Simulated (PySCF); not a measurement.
# What WP04 and B3LYP cost for C4H9GaSSi

C4H9GaSSi (SMILES CC#[C][GaH][CH2]S[SiH3]) has 16 atoms, and is taken here as neutral and with spin multiplicity 1. An NMR calculation at the B3LYP/6-31G* level (142 basis functions) took 22 s in PySCF, on 1 thread of an Arm Neoverse V1. Every run below took under a minute.

Neighbour distances include: Ga–C 1.95 to 2.04 Å, Si–S 2.12 Å, C–S 1.84 Å, C–C 1.21 to 1.45 Å. NMR calculations, run with PySCF 2.14.0 (with in-house routines). Settings: density fitting. Each run used 1 thread of an Arm Neoverse V1.
- B3LYP (6-31G*, 142 functions; also field gradients): 22 s; mean C shielding 136.7 ppm, mean H shielding 28.99 ppm, HOMO–LUMO gap 4.48 eV
- WP04 (def2-SVP, 169 functions): 22 s; mean C shielding 132.7 ppm, mean H shielding 28.94 ppm, HOMO–LUMO gap 4.37 eV

No cost ratio is given, since the runs differ in settings.

Times are wall-clock times, each measured once on a shared host, where other jobs can slow it. The results hold for the settings shown, and need not be converged.
